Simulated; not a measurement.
# The cost of calculations on Cu6Al2

Cu6Al2 has 8 atoms, and is taken here with a charge of +1 and with spin multiplicity 2. A run at the PBE0-D4/def2-SVP level (222 basis functions) took 40 s, on 4 threads of an Arm Neoverse V2. Every run below took under a minute.

Neighbour distances: Cu–Cu 2.33 to 2.57 Å, Cu–Al 2.31 to 2.70 Å. Single points, computed with an electronic-structure code. Settings: def2-SVP (222 functions); unrestricted; no search from other starts. Hardware for each run: 4 threads of an Arm Neoverse V2.
- PBE-D4 (started from an earlier run): 17 s; energy −10324.69096 hartree
- r²SCAN-D4 (started from an earlier run): 52 s; energy −10326.30091 hartree
- PBE0-D4: 40 s; energy −10324.70543 hartree

No ratio to PBE-D4 is drawn for r²SCAN-D4 or PBE0-D4, because of different settings or a start from an earlier run.

The PBE0-D4 run was launched with `dft run in.yaml --threads 4 --pin off --events-out ev --progress --plain --max-ram 6963MiB`.

Each time is the wall time of a single run on a shared host, where other jobs can slow it. The times of the program are those of a development build of December 2026. The results hold for the settings shown, and need not be converged.
